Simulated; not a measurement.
# What BLYP and CCSD(T) cost for Si2H4OF

Si2H4OF (SMILES F[SiH2]O[SiH2]) has 8 atoms, and is taken here as neutral and with spin multiplicity 2. A run at the CCSD(T)/def2-TZVPP level (202 basis functions) took 2.6 min, on 4 threads of an Arm Neoverse V1. Every run below took under five minutes.

Neighbour distances: Si–F 1.59 Å, Si–O 1.62 to 1.64 Å, Si–H 1.48 to 1.49 Å. Single points, computed with an electronic-structure code. Settings: unrestricted. Each one ran with 4 threads of an Arm Neoverse V1.

| Method | Basis | Energy (hartree) | Correlation energy (hartree) | Dipole (D) | Wall time | Notes |
| --- | --- | --- | --- | --- | --- | --- |
| BLYP-D4 | def2-TZVPP (202 functions) | −756.63976 | – | – | 2.4 s |  |
| revPBE-D4 | def2-TZVPP (202 functions) | −756.48023 | – | – | 2.2 s |  |
| B97M-V | def2-TZVPP (202 functions) | −756.44418 | – | – | 9.5 s |  |
| r²SCAN-D4 | def2-TZVPP (202 functions) | −756.52697 | – | 1.03 | 5.5 s | also forces |
| BHLYP-D4 | def2-TZVPP (202 functions) | −756.59919 | – | – | 3.2 s |  |
| HSE06-D4 | def2-TZVPP (202 functions) | −756.21266 | – | – | 3.4 s |  |
| PBE0-D4 | def2-TZVPP (202 functions) | −756.23376 | – | – | 3.2 s |  |
| B2PLYP | def2-TZVPP (202 functions) | −756.31602 | – | – | 4.4 s | 12 frozen orbitals |
| MP2 | def2-QZVPP (374 functions) | −755.51932 | −0.76495 | – | 14 s | 12 frozen orbitals |
| RPA@PBE | def2-TZVPP (202 functions) | −755.83163 | −1.16634 | – | 3.8 s | 12 frozen orbitals |
| CCSD(T) | def2-TZVPP (202 functions) | −755.48523 | −0.75891 | – | 2.6 min | 12 frozen orbitals |

No ratio to BLYP-D4/def2-TZVPP is drawn for the higher levels, because of different settings or searches for a lower state.

The CCSD(T)/def2-TZVPP run was launched with `dft run in.yaml --threads 4 --pin off --events-out ev --progress --plain --max-ram 10444MiB`.

Times are wall-clock times, each measured once on a shared host, where other jobs can slow it. The program was a development build of December 2026, and later builds may differ in speed. Unless noted, its times include a search for a lower state from other starts. The results hold for the settings shown, and need not be converged.
